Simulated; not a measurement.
# How long does r²SCAN take for AlBSiNH3?

AlBSiNH3 has 7 atoms, and is taken here as neutral and with spin multiplicity 1. A run at the r²SCAN-D4/def2-SVP level (79 basis functions) needed 0.77 s, on 2 threads of an Intel Xeon 6975P-C (Granite Rapids). Every run below took under ten seconds.

Neighbour distances include: Si–N 1.61 Å, Al–N 1.78 Å, Al–B 2.07 Å, Al–H 1.58 Å. Single points, computed with an electronic-structure code. Hardware for each run: 2 threads of an Intel Xeon 6975P-C (Granite Rapids).

| Method | Basis | Energy (hartree) | HOMO–LUMO gap (eV) | Wall time | Notes |
| --- | --- | --- | --- | --- | --- |
| r²SCAN-D4 | def2-SVP (79 functions) | −612.94932 | 3.28 | 0.77 s | no search from other starts |
| HF | STO-3G (31 functions) | −604.42279 | – | 0.10 s |  |

No cost ratio is given, since the runs differ in settings.

The r²SCAN-D4/def2-SVP run was launched with `dft run input.yaml --threads 2 --pin off --max-ram 4350MiB --events-out events.jsonl --progress --plain --runs-dir runs`.

Times are wall-clock times, each measured once on a host shared with other jobs, which makes it rough. The program was a development build of December 2026, and later builds may differ in speed. Unless noted, its times include a search for a lower state from other starts. The results hold for the settings shown, and need not be converged.
